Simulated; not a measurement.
# Co16: results and run times by method

The system is a slab of composition Co16. A run at the r²SCAN level (16 atoms, 6×6×1 k mesh) finished in 15 s, on one NVIDIA H100 GPU and 2 threads of an AMD EPYC 7R13 (Zen 3).

Cell: 16 atoms, edges of 5.020, 5.020 and 22.607 Å, angles of 90°, 90° and 60°. Single points with forces, computed with an electronic-structure code. Settings: a 6×6×1 k mesh; spin-polarised. Each run used one NVIDIA H100 GPU and 2 threads of an AMD EPYC 7R13 (Zen 3).

| Method | Basis | Gap (eV) | Largest force (eV/Å) | Net moment (μB) | Wall time |
| --- | --- | --- | --- | --- | --- |
| PBE | PAW, 420 eV | none | 0.712 | 27.68 | 26 s |
| RPBE | PAW, 420 eV | none | 0.724 | 27.80 | 13 s |
| r²SCAN | PAW, 500 eV | none | 0.864 | 29.55 | 15 s |

No ratio to PBE is drawn for r²SCAN, since the runs differ in settings. The forces show that the atoms are well away from equilibrium.

Each time is the wall time of a single run on a host shared with other jobs, which makes it rough. Other jobs may have used the GPU too. The program was a development build of December 2026, and later builds may differ in speed. The results hold for the settings shown, and need not be converged.
